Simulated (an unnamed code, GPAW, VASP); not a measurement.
# The cost of calculations on SnSe2

The system is a crystal of composition SnSe2. A run at the G₀W₀+BSE@PBE level (3 atoms, 6×6×3 k mesh) took 9.4 min in VASP, with 4 MPI ranks on an Intel Xeon Platinum 8488C (Sapphire Rapids).

Cell: 3 atoms, space group P-3m1, edges of 3.811, 3.811 and 6.136 Å, angles of 90°, 90° and 120°, 25.73 Å³ per atom. Single points, run with VASP 6.6.1. Settings: no spin polarisation.

| Method | Basis | k mesh | Gap (eV) | Lowest direct exciton (eV) | Pressure (GPa) | Largest force (eV/Å) | Wall time | Hardware | Notes |
| --- | --- | --- | --- | --- | --- | --- | --- | --- | --- |
| PBE | PAW (Se, Sn_d), 520 eV | 5×5×3 | 0.79 | – | 5.8 | 0.760 | 14 s | 1 MPI rank, Intel Xeon 6975P-C (Granite Rapids) | also forces and stress |
| revPBE | PAW (Se, Sn_d), 520 eV | 5×5×3 | 0.85 | – | 7.1 | 0.792 | 20 s | 1 MPI rank, Intel Xeon 6975P-C (Granite Rapids) | also forces and stress |
| r²SCAN | PAW (Se, Sn_d), 520 eV | 5×5×3 | 1.09 | – | 3.7 | 0.498 | 76 s | 1 MPI rank, Intel Xeon 6975P-C (Granite Rapids) | also forces and stress |
| HF | PAW (Se, Sn_d), 520 eV | 4×4×3 | 7.20 | – | 3.5 | 0.340 | 25 min | 1 MPI rank, AMD EPYC (Zen 5) | also forces and stress |
| B3LYP | PAW (Se, Sn_d), 400 eV | 4×4×3 | 1.91 | – | 6.9 | 0.564 | 8.6 min | 1 MPI rank, Intel Xeon | also forces and stress |
| HSE06 | PAW (Se, Sn_d), 520 eV | 5×5×3 | 1.53 | – | 2.7 | 0.289 | 82 min | 1 MPI rank, AMD EPYC 7R13 (Zen 3) | also forces and stress |
| HSE06 | PAW (Se, Sn_d), 400 eV | 6×6×4 | 1.53 | – | 2.6 | 0.315 | 59 min | 1 MPI rank, Intel Xeon (Emerald Rapids) | also forces, stress and fields on a grid |
| PBE0 | PAW (Se, Sn_d), 520 eV | 5×5×3 | 2.23 | – | 2.5 | 0.280 | 1.7 h | 1 MPI rank, AMD EPYC 7R13 (Zen 3) | also forces and stress |
| G₀W₀@LDA | PAW (Se_GW, Sn_d_GW), 500 eV | 2×2×1 | 1.20 | – | – | – | 50 s | 1 MPI rank, Intel Xeon Platinum 8375C (Ice Lake) | 113 bands; screening to 100 eV; PRECFOCK = Fast |
| G₀W₀@PBE | PAW (Se_GW, Sn_d_GW), 500 eV | 4×4×2 | 1.43 | – | – | – | 2.9 min | 4 MPI ranks, Intel Xeon Platinum 8488C (Sapphire Rapids) | 335 bands; screening to 150 eV; PRECFOCK = Fast |
| G₀W₀@PBEsol | PAW (Se_GW, Sn_d_GW), 500 eV | 3×3×2 | 1.67 | – | – | – | 2.0 min | 1 MPI rank, AMD EPYC (Zen 5) | 53 bands; screening to 150 eV; PRECFOCK = Fast |
| G₀W₀+BSE@PBE | PAW (Se_GW, Sn_d_GW), 260 eV | 6×6×3 | 1.38 | 1.62 | – | – | 9.4 min | 4 MPI ranks, Intel Xeon Platinum 8488C (Sapphire Rapids) | 163 bands; screening to 160 eV; BSE over 6 filled and 8 empty bands; PRECFOCK = Fast in GW |

On like hardware and at like settings, r²SCAN took about 5.6 times as long as PBE. No ratio to PBE is drawn for the other higher levels, since the runs differ in hardware or settings. The gap is 0.74 eV wider with HSE06 (5×5×3 mesh) than with PBE. The 1.20 eV of G₀W₀@LDA is a quasiparticle gap; its starting point has 0.81 eV. The exciton of G₀W₀+BSE@PBE is to be compared with that run's direct quasiparticle gap of 1.79 eV. The times of r²SCAN, HF, B3LYP, HSE06 (5×5×3 mesh), HSE06 (6×6×4 mesh) and PBE0 include a first step with PBE, which took 13 s, 11 s, 10 s, 34 s, 17 s and 24 s. Of the 9.4 min for G₀W₀+BSE@PBE, the GW step itself took 7.8 min and the BSE step took 80 s.

The starting cell is the same as above. Relaxations of cell and atoms, computed with the unnamed code. Settings: no spin polarisation.

| Method | Basis | k mesh | Relaxed volume (Å³/atom) | Gap (eV) | Notes |
| --- | --- | --- | --- | --- | --- |
| PBE | PAW, 420 eV | 8×8×5 | 30.29 | 0.70 |  |
| r²SCAN | PAW, 500 eV | 8×8×5 | 27.77 | 1.01 | also fields on a grid |
| PBE0 | PAW, 420 eV | 6×6×4 | 28.95 | 2.12 |  |

No ratio to PBE is drawn for r²SCAN or PBE0, since the runs differ in hardware and settings.

Another cell: 3 atoms, space group P-3m1, edges of 3.825, 3.825 and 6.227 Å, angles of 90°, 90° and 120°, 26.30 Å³ per atom. Single points, run with the unnamed code.

| Method | Basis | k mesh | Gap (eV) | Pressure (GPa) | Largest force (eV/Å) | Notes |
| --- | --- | --- | --- | --- | --- | --- |
| PBE | PAW, 420 eV | 6×6×4 | 0.79 | 2.9 | 0.247 | no spin polarisation; also forces, stress and fields on a grid |
| r²SCAN+SOC | fully relativistic PAW, 500 eV | 12×12×4 | 0.98 | 1.0 | 0.027 | noncollinear spin; also forces, stress and bands on a path |
| G₀W₀@PBE | PAW, 420 eV | 6×6×4 | 1.29 | – | – | 1074 empty bands; screening to 300 eV; contour deformation; no spin polarisation |

No ratio to PBE is drawn for r²SCAN+SOC or G₀W₀@PBE, since the runs differ in hardware and settings. The 1.29 eV of G₀W₀@PBE is a quasiparticle gap; its starting point has 0.79 eV.

Cell: 3 atoms, space group P-3m1, edges of 3.811, 3.811 and 6.136 Å, angles of 90°, 90° and 120°, 25.73 Å³ per atom. Single points, computed with GPAW 26.7.0. Settings: no spin polarisation. Each run used 1 thread of an Arm Neoverse V1.

| Method | Basis | k mesh | Gap (eV) | Pressure (GPa) | Largest force (eV/Å) | Notes |
| --- | --- | --- | --- | --- | --- | --- |
| PBE | PAW, 600 eV | 8×8×5 | 0.82 | 5.3 | 0.760 | also forces and stress |
| B3LYP | PAW, 450 eV | 3×3×2 | 2.21 | – | – |  |
| G₀W₀@LDA | PAW, 400 eV | 4×4×3 | 1.37 | – | – | screening to 150 eV, extrapolated; plasmon pole |

No ratio to PBE is drawn for B3LYP or G₀W₀@LDA, since the runs differ in settings. The 1.37 eV of G₀W₀@LDA is a quasiparticle gap; its starting point has 0.62 eV. The forces show that the atoms are well away from equilibrium.

Each step of the G₀W₀+BSE@PBE run was launched with `mpirun -np 4 vasp_std > vasp.out`.

Each time is the wall time of a single run on a shared host, where other jobs can slow it. The unnamed code was a development build of December 2026. Gaps are read on the k mesh, which can miss the band edges. The 2×2×1 mesh is coarse, and a denser one would cost more. The results hold for the settings shown, and need not be converged.
